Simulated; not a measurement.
# BH3SeO: results and run times by method

BH3SeO has 6 atoms, and is taken here as neutral and with spin multiplicity 1. A run at the CCSD(T)/def2-TZVPP level (152 basis functions) needed 31 s, on 2 threads of an Arm Neoverse V1. Every run below took under a minute.

Neighbour distances: B–Se 1.81 Å, B–O 1.59 Å, O–H 0.97 to 0.98 Å, B–H 1.19 Å. Single points, run with an electronic-structure code. Settings: def2-TZVPP (152 functions). Each one ran with 2 threads of an Arm Neoverse V1.

| Method | Energy (hartree) | Correlation energy (hartree) | HOMO–LUMO gap (eV) | Wall time | Notes |
| --- | --- | --- | --- | --- | --- |
| PBE-D4 | −2503.00271 | – | – | 1.4 s |  |
| r²SCAN-D4 | −2503.41754 | – | – | 3.1 s |  |
| B3LYP-D4 | −2503.53075 | – | – | 1.9 s |  |
| PBE0-D4 | −2503.08375 | – | 5.42 | 1.9 s |  |
| ωB97M-V | −2503.30709 | – | – | 7.5 s |  |
| CCSD(T) | −2501.85210 | −0.66759 | – | 31 s | 11 frozen orbitals |

On like hardware and at like settings, r²SCAN-D4 took about 2.1 times as long as PBE-D4, ωB97M-V about 5.2 times and CCSD(T) about 21 times.

The CCSD(T) run was launched with `dft run in.yaml --threads 2 --pin off --events-out ev --progress --plain --max-ram 4352MiB`.

Times are wall-clock times, each measured once on a shared host, where other jobs can slow it. The times of the program are those of a development build of December 2026. Unless noted, its times include a search for a lower state from other starts. The results hold for the settings shown, and need not be converged.
